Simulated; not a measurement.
# C2H3FO at 11 levels of theory: results, times and hardware

C2H3FO (SMILES C=C(O)F) has 7 atoms, and is taken here as neutral and with spin multiplicity 1. A run at the CCSD(T)/def2-TZVPP level (166 basis functions) took 36 s, on 2 threads of an Arm Neoverse V2. Every run below took under a minute.

Neighbour distances include: C–F 1.34 Å, C–O 1.33 Å, C–C 1.32 Å, O–H 0.96 Å. Single points, run with an electronic-structure code. Each one ran with 2 threads of an Arm Neoverse V2.

| Method | Basis | Energy (hartree) | Correlation energy (hartree) | HOMO–LUMO gap (eV) | Dipole (D) | Wall time | Notes |
| --- | --- | --- | --- | --- | --- | --- | --- |
| LDA | def2-TZVPP (166 functions) | −251.27994 | – | 5.61 | – | 0.80 s |  |
| revPBE-D4 | def2-TZVPP (166 functions) | −253.10094 | – | 5.71 | – | 1.4 s |  |
| B97M-V | def2-TZVPP (166 functions) | −253.10875 | – | 6.33 | – | 6.0 s |  |
| r²SCAN-D4 | def2-TZVPP (166 functions) | −253.04400 | – | 6.19 | 1.12 | 3.4 s | also forces |
| HSE06-D4 | def2-TZVPP (166 functions) | −252.88904 | – | 7.16 | – | 1.8 s |  |
| PBE0-D4 | def2-TZVPP (166 functions) | −252.90087 | – | 7.93 | – | 1.8 s |  |
| ωB97X-V | def2-TZVPP (166 functions) | −253.08268 | – | 12.25 | – | 4.9 s |  |
| B2PLYP | def2-TZVPP (166 functions) | −252.99571 | – | – | – | 3.1 s | 4 frozen orbitals |
| MP2 | def2-QZVPP (318 functions) | −252.74638 | −0.86943 | – | – | 11 s | 4 frozen orbitals |
| RPA@PBE | def2-TZVPP (166 functions) | −253.06616 | −1.24618 | – | – | 3.2 s | 4 frozen orbitals |
| CCSD(T) | def2-TZVPP (166 functions) | −252.71742 | −0.85185 | – | – | 36 s | 4 frozen orbitals |

At the same numerical settings on the same kind of machine, B2PLYP/def2-TZVPP took about 2.3 times as long as revPBE-D4/def2-TZVPP, RPA@PBE/def2-TZVPP about 2.4 times and CCSD(T)/def2-TZVPP about 27 times. No ratio to revPBE-D4/def2-TZVPP is drawn for r²SCAN-D4/def2-TZVPP or MP2/def2-QZVPP, since the runs differ in settings.

The CCSD(T)/def2-TZVPP run was launched with `dft run in.yaml --threads 2 --pin off --events-out ev --progress --plain --max-ram 4352MiB`.

Each time is the wall time of a single run on a host shared with other jobs, which makes it rough. The times of the program are those of a development build of December 2026. Unless noted, its times include a search for a lower state from other starts. The results hold for the settings shown, and need not be converged.
